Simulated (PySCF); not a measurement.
The cost of calculations on C5H5CeCl2

C5H5CeCl2 has 13 atoms, and is taken here as neutral and with spin multiplicity 1. A run at the TPSS level (164 basis functions) finished in 46 s in PySCF, on 4 threads of an Intel Xeon at 2.5 GHz (Skylake/Cascade Lake), building on an earlier run. Every run below took under a minute.

Neighbour distances: Ce–Cl 2.62 Å, Ce–C 2.76 to 2.78 Å, C–C 1.41 to 1.42 Å, C–H 1.09 Å. Single points with forces, run with PySCF 2.14.0. Settings: Ce lcecp-1-SVP with ECP47, C def2-SVP, H def2-SVP, Cl def2-SVP (164 functions); density fitting; one f electron in the core, outside the multiplicity; started from an earlier run. Each run used 4 threads of an Intel Xeon at 2.5 GHz (Skylake/Cascade Lake).

Method  Energy (hartree)  HOMO–LUMO gap (eV)  Dipole (D)  Wall time
PBE     −1145.35023       3.22                3.09        30 s
TPSS    −1146.06323       3.46                3.26        46 s

No cost ratio is given, because of a start from an earlier run.

The TPSS run was launched with:
    OMP_NUM_THREADS=4 python run.py

Each time is the wall time of a single run on a shared host, where other jobs can slow it. Results belong to these settings; their convergence is not shown here.
